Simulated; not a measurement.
# C6H8N2 at 3 levels of theory: results, times and hardware

C6H8N2 (SMILES C=C(C)c1c[nH]cn1) has 16 atoms, and is taken here as neutral and with spin multiplicity 1. A run at the CCSD(T)/def2-SVP level (152 basis functions) needed 2.0 min, on 2 threads of an Intel Xeon at 2.5 GHz (Skylake/Cascade Lake).

Neighbour distances: C–N 1.32 to 1.39 Å, C–C 1.35 to 1.51 Å, N–H 1.02 Å, C–H 1.09 to 1.11 Å. Single points, run with an electronic-structure code. Each one ran with 2 threads of an Intel Xeon at 2.5 GHz (Skylake/Cascade Lake).

| Method | Basis | Energy (hartree) | Correlation energy (hartree) | Wall time | Notes |
| --- | --- | --- | --- | --- | --- |
| MP2 | def2-TZVPP (360 functions) | −342.23864 | −1.37657 | 49 s | 8 frozen orbitals |
| CCSD(T) | def2-SVP (152 functions) | −341.71630 | −1.23058 | 2.0 min | 8 frozen orbitals |

No ratio is drawn from the two times, since the runs differ in settings.

Another geometry was used too. Neighbour distances: C–N 1.30 to 1.37 Å, C–C 1.33 to 1.50 Å, N–H 1.01 Å, C–H 1.07 to 1.09 Å. Single point, run with an electronic-structure code. Settings: def2-SVP (152 functions); no search from other starts. r²SCAN-D4 took 6.3 s on 2 threads of an Intel Xeon at 2.5 GHz (Skylake/Cascade Lake). Result: energy −342.49054 hartree, HOMO–LUMO gap 4.27 eV.

The CCSD(T)/def2-SVP run was launched with `dft run input.yaml --threads 2 --pin off --max-ram 5220MiB --events-out events.jsonl --progress --plain --runs-dir runs`.

Each time is the wall time of a single run on a host shared with other jobs, which makes it rough. The times of the program are those of a development build of December 2026. Unless noted, its times include a search for a lower state from other starts. Results belong to these settings; their convergence is not shown here.
